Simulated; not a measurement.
# CH5AlFSi at 4 levels of theory: results, times and hardware

CH5AlFSi (SMILES [CH3][Al]([F])[SiH2]) has 9 atoms, and is taken here as neutral and with spin multiplicity 2. A run at the CCSD(T)/def2-SVP level (89 basis functions) took 11 s, on 2 threads of an Arm Neoverse V2.

Neighbour distances include: Al–Si 2.39 Å, Al–F 1.68 Å, Al–C 1.94 Å, Si–H 1.49 Å. Single points, computed with an electronic-structure code. Settings: unrestricted. Hardware for each run: 2 threads of an Arm Neoverse V2.

| Method | Basis | Energy (hartree) | Correlation energy (hartree) | Dipole (D) | Wall time | Notes |
| --- | --- | --- | --- | --- | --- | --- |
| PBE0 | def2-TZVPD (208 functions) | −672.61561 | – | 1.87 | 9.3 s | also forces |
| MP2 | def2-TZVPP (216 functions) | −671.81092 | −0.61001 | – | 5.4 s | 12 frozen orbitals |
| CCSD(T) | def2-SVP (89 functions) | −671.37367 | −0.53245 | – | 11 s | 12 frozen orbitals |

No ratio to PBE0/def2-TZVPD is drawn for MP2/def2-TZVPP or CCSD(T)/def2-SVP, since the runs differ in settings.

Another geometry was used too. Neighbour distances include: Al–Si 2.38 Å, Al–F 1.66 Å, Al–C 2.01 Å, Si–H 1.48 Å. Single point, computed with an electronic-structure code. Settings: def2-SVP (89 functions); unrestricted; no search from other starts. r²SCAN-D4 took 2.5 s on 2 threads of an Arm Neoverse V2. Result: energy −672.51508 hartree.

The CCSD(T)/def2-SVP run was launched with `dft run input.yaml --threads 2 --pin off --max-ram 4350MiB --events-out events.jsonl --progress --plain --runs-dir runs`.

Times are wall-clock times, each measured once on a shared host, where other jobs can slow it. The times of the program are those of a development build of December 2026. Unless noted, its times include a search for a lower state from other starts. The results hold for the settings shown, and need not be converged.
